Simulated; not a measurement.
# SiPH5Se2 at 2 levels of theory: results, times and hardware

SiPH5Se2 (SMILES P[Se][SiH2][SeH]) has 9 atoms, and is taken here as neutral and with spin multiplicity 1. A geometry optimisation at the BHLYP/def2-SVP level (125 basis functions) needed 3.8 min, on 2 threads of an Intel Xeon Platinum 8259CL (Cascade Lake). Every run below took under five minutes.

Neighbour distances at the start include: P–Se 2.22 Å, Si–Se 2.28 to 2.37 Å, Se–H 1.49 Å, P–H 1.45 to 1.49 Å. Geometry optimisations, run with an electronic-structure code. Settings: def2-SVP (125 functions).
- PBE-D4: 88 s on 2 threads of an Arm Neoverse V2; energy −5435.20078 hartree, dipole 1.26 D
- BHLYP: 3.8 min on 2 threads of an Intel Xeon Platinum 8259CL (Cascade Lake); energy −5436.19148 hartree, dipole 1.47 D

No ratio is drawn from the two times, since the runs differ in hardware and settings.

The BHLYP run was launched with `dft run input.yaml --threads 2 --pin off --max-ram 3072MiB --backend cpu --events-out ev --progress --plain --runs-dir out`.

Each time is the wall time of a single run on a shared host, where other jobs can slow it. The program was a development build of December 2026, and later builds may differ in speed. Unless noted, its times include a search for a lower state from other starts. Results belong to these settings; their convergence is not shown here.
